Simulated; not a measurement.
# Zr3H8O10: results and run times by method

Zr3H8O10 has 21 atoms, and is taken here with a charge of −1 and with spin multiplicity 2. A run at the PBE0-D4/def2-SVP level (273 basis functions) finished in 55 s, on 4 threads of an Arm Neoverse V1.

Neighbour distances include: Zr–Zr 3.19 to 3.50 Å, Zr–O 1.93 to 2.78 Å, O–O 1.50 to 1.51 Å, Zr–H 1.85 to 1.91 Å. Single points, run with an electronic-structure code. Settings: def2-SVP (273 functions); unrestricted; no search from other starts; core potential. Hardware for each run: 4 threads of an Arm Neoverse V1.

| Method | Energy (hartree) | Wall time | Notes |
| --- | --- | --- | --- |
| PBE-D4 | −897.42337 | 32 s | started from an earlier run |
| PBE0-D4 | −897.29301 | 55 s |  |
| r²SCANh-D4 | −897.74180 | 66 s | started from an earlier run |

No ratio to PBE-D4 is drawn for PBE0-D4 or r²SCANh-D4, because of different settings or a start from an earlier run. The highest filled level lies above zero in at least one run, where the extra charge is then held only by the finite basis.

The PBE0-D4 run was launched with `dft run in.yaml --threads 4 --pin off --events-out ev --progress --plain --max-ram 6963MiB`.

Times are wall-clock times, each measured once on a host shared with other jobs, which makes it rough. The times of the program are those of a development build of December 2026. The results hold for the settings shown, and need not be converged.
